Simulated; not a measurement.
# The cost of calculations on P4

P4 has 4 atoms, and is taken here with a charge of −1 and with spin multiplicity 2. A run at the CCSD(T)/def2-TZVPPD level (192 basis functions) needed 32 s, on 4 threads of an Arm Neoverse V1, building on an earlier run. Every run below took under a minute.

Neighbour distances: P–P 2.17 to 2.22 Å. Single points, computed with an electronic-structure code. Settings: unrestricted. Each one ran with 4 threads of an Arm Neoverse V1.

| Method | Basis | Energy (hartree) | Correlation energy (hartree) | Wall time | Notes |
| --- | --- | --- | --- | --- | --- |
| LDA | def2-TZVPD (172 functions) | −1360.52891 | – | 1.2 s | no search from other starts; started from an earlier run |
| PBE-D4 | def2-TZVPD (172 functions) | −1364.92370 | – | 2.4 s | no search from other starts; started from an earlier run |
| B97M-V | def2-TZVPD (172 functions) | −1365.18239 | – | 9.0 s | no search from other starts; started from an earlier run |
| r²SCAN-D4 | def2-TZVPD (172 functions) | −1365.42885 | – | 6.5 s | no search from other starts; started from an earlier run; also forces |
| HF | 6-31G (52 functions) | −1362.71770 | – | 0.50 s | no search from other starts |
| BHLYP-D4 | def2-TZVPD (172 functions) | −1365.50578 | – | 4.2 s | no search from other starts; started from an earlier run |
| CAM-B3LYP-D4 | def2-TZVPD (172 functions) | −1365.53570 | – | 4.4 s | no search from other starts; started from an earlier run |
| PBE0-D4 | def2-TZVPD (172 functions) | −1365.02243 | – | 3.9 s | no search from other starts; started from an earlier run |
| B2GP-PLYP | cc-pVTZ (136 functions) | −1364.86371 | – | 11 s | 20 frozen orbitals; also forces |
| MP2 | def2-TZVPD (172 functions) | −1363.61087 | −0.59361 | 2.9 s | 20 frozen orbitals; no search from other starts; started from an earlier run |
| RPA@PBE | def2-TZVPD (172 functions) | −1363.92825 | −0.96561 | 3.4 s | 20 frozen orbitals; no search from other starts; started from an earlier run |
| CCSD(T) | def2-TZVPPD (192 functions) | −1363.68526 | −0.66779 | 32 s | 20 frozen orbitals; no search from other starts; started from an earlier run |

No ratio to PBE-D4/def2-TZVPD is drawn for the higher levels, because of different settings or a start from an earlier run. The highest filled level lies above zero in at least one run, where the extra charge is then held only by the finite basis.

The CCSD(T)/def2-TZVPPD run was launched with `dft run in.yaml --threads 4 --pin off --events-out ev --progress --plain --max-ram 3916MiB`.

Each time is the wall time of a single run on a shared host, where other jobs can slow it. The program was a development build of December 2026, and later builds may differ in speed. Unless noted, its times include a search for a lower state from other starts. Results belong to these settings; their convergence is not shown here.
